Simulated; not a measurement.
How long does r²SCAN take for GaAlSi2H3?

GaAlSi2H3 has 7 atoms, and is taken here with a charge of +1 and with spin multiplicity 1. A run at the r²SCAN-D4/def2-SVP level (101 basis functions) took 1.4 s, on 1 thread of an AMD EPYC 9R45 (Zen 5). Every run below took under ten seconds.

Neighbour distances include: Ga–Al 2.89 Å, Si–Si 2.54 Å, Al–Si 2.49 Å, Si–H 1.50 Å. Single points, run with an electronic-structure code. Each one ran with 1 thread of an AMD EPYC 9R45 (Zen 5).

Method     Basis                     Energy (hartree)  HOMO–LUMO gap (eV)  Wall time  Notes
r²SCAN-D4  def2-SVP (101 functions)  −2747.14021       1.07                1.4 s      no search from other starts
HF         STO-3G (48 functions)     −2712.46350       –                   1.8 s

No ratio is drawn from the two times, since the runs differ in settings.

The r²SCAN-D4/def2-SVP run was launched with:
    dft run input.yaml --threads 1 --pin off --max-ram 2610MiB --events-out events.jsonl --progress --plain --runs-dir runs

Each time is the wall time of a single run on a host shared with other jobs, which makes it rough. The program was a development build of December 2026, and later builds may differ in speed. Unless noted, its times include a search for a lower state from other starts. The results hold for the settings shown, and need not be converged.
